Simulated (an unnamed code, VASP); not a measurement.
Al2O3: results and run times by method

The system is a periodic cell of composition Al2O3. A run at the HSE06 level (40 atoms, 1×1×1 shifted k mesh) finished in 9.7 s in the unnamed code, on 8 threads of an AMD EPYC 9R45 (Zen 5).

Cell: 40 atoms, space group R-3c, edges of 5.181, 10.361 and 10.361 Å, angles of 55.3°, 8.76 Å³ per atom. Single points with forces, run with the unnamed code. Settings: no spin polarisation.

Method  Basis                         k mesh         Gap (eV)  Pressure (GPa)  Largest force (eV/Å)  Wall time  Hardware                                            Notes
LDA     PAW (an earlier set), 420 eV  1×1×1 shifted  6.68      −12.0           0.107                 0.76 s     8 threads, AMD EPYC 9R45 (Zen 5)                    also stress
PBE     PAW (an earlier set), 420 eV  1×1×1 shifted  6.75      –               0.015                 0.81 s     8 threads, AMD EPYC 9R45 (Zen 5)
r²SCAN  PAW (an earlier set), 500 eV  1×1×1 shifted  7.64      −7.5            0.041                 1.5 s      8 threads, AMD EPYC 9R45 (Zen 5)                    also stress
HSE06   PAW (an earlier set), 420 eV  1×1×1 shifted  8.68      −8.4            0.075                 9.7 s      8 threads, AMD EPYC 9R45 (Zen 5)                    also stress
HSE06   PAW (an earlier set), 420 eV  1×1×1 shifted  8.68      −8.4            0.075                 18 s       1 × NVIDIA H100 + 2 threads, AMD EPYC 7R13 (Zen 3)  also stress
PBE0    PAW (an earlier set), 420 eV  1×1×1          8.51      −7.9            0.699                 4.5 s      8 threads, AMD EPYC 9R45 (Zen 5)                    also stress

No ratio to PBE is drawn for the higher levels, since the runs differ in hardware or settings. From PBE to HSE06 (CPU) the gap goes from 6.75 to 8.68 eV.

The cell is the same as above. Single points with forces and stress, run with VASP 6.6.1. Settings: no spin polarisation.

Method  Basis                k mesh         Gap (eV)  Pressure (GPa)  Largest force (eV/Å)  Hardware                                          Notes
PBE     PAW (Al, O), 520 eV  1×1×1 shifted  6.75      −0.1            0.014                 1 MPI rank, Intel Xeon Platinum 8375C (Ice Lake)  also fields on a grid
r²SCAN  PAW (Al, O), 770 eV  1×1×1 shifted  7.66      −8.0            0.057                 1 MPI rank, AMD EPYC (Zen 5)                      symmetry off
PBE0    PAW (Al, O), 520 eV  1×1×1          8.54      −8.1            0.719                 1 MPI rank, Intel Xeon                            PRECFOCK = Fast; also fields on a grid

The HSE06 (CPU) run was launched with:
    dft run input.yaml --threads 8 --pin off --max-ram 18841MiB --backend cpu --events-out ev --progress --plain --runs-dir out

Each time is the wall time of a single run on a host shared with other jobs, which makes it rough. Other jobs may have used the GPU too. The times of the unnamed code are those of a development build of December 2026. Gaps are read on the k mesh, which can miss the band edges. The 1×1×1 mesh is coarse, and a denser one would cost more. Results belong to these settings; their convergence is not shown here.
